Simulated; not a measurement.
# CdSiH4O2 at 2 levels of theory: results, times and hardware

CdSiH4O2 has 8 atoms, and is taken here as neutral and with spin multiplicity 1. A run at the CCSD(T)/def2-SVP level (97 basis functions) finished in 11 s, on 2 threads of an Intel Xeon Platinum 8488C (Sapphire Rapids). Every run below took under a minute.

Neighbour distances: Cd–O 2.54 Å, Si–O 1.64 to 1.72 Å, Cd–H 1.68 to 1.71 Å, O–H 0.97 to 0.98 Å. Single points, computed with an electronic-structure code. Settings: core potential. Each one ran with 2 threads of an Intel Xeon Platinum 8488C (Sapphire Rapids).

| Method | Basis | Energy (hartree) | Correlation energy (hartree) | Wall time | Notes |
| --- | --- | --- | --- | --- | --- |
| MP2 | def2-TZVPP (216 functions) | −609.29905 | −1.33094 | 3.9 s | 7 frozen orbitals |
| CCSD(T) | def2-SVP (97 functions) | −608.51597 | −0.88998 | 11 s | 7 frozen orbitals |

No ratio is drawn from the two times, since the runs differ in settings.

The CCSD(T)/def2-SVP run was launched with `dft run input.yaml --threads 2 --pin off --max-ram 5220MiB --events-out events.jsonl --progress --plain --runs-dir runs`.

Times are wall-clock times, each measured once on a host shared with other jobs, which makes it rough. The times of the program are those of a development build of December 2026. Unless noted, its times include a search for a lower state from other starts. Results belong to these settings; their convergence is not shown here.
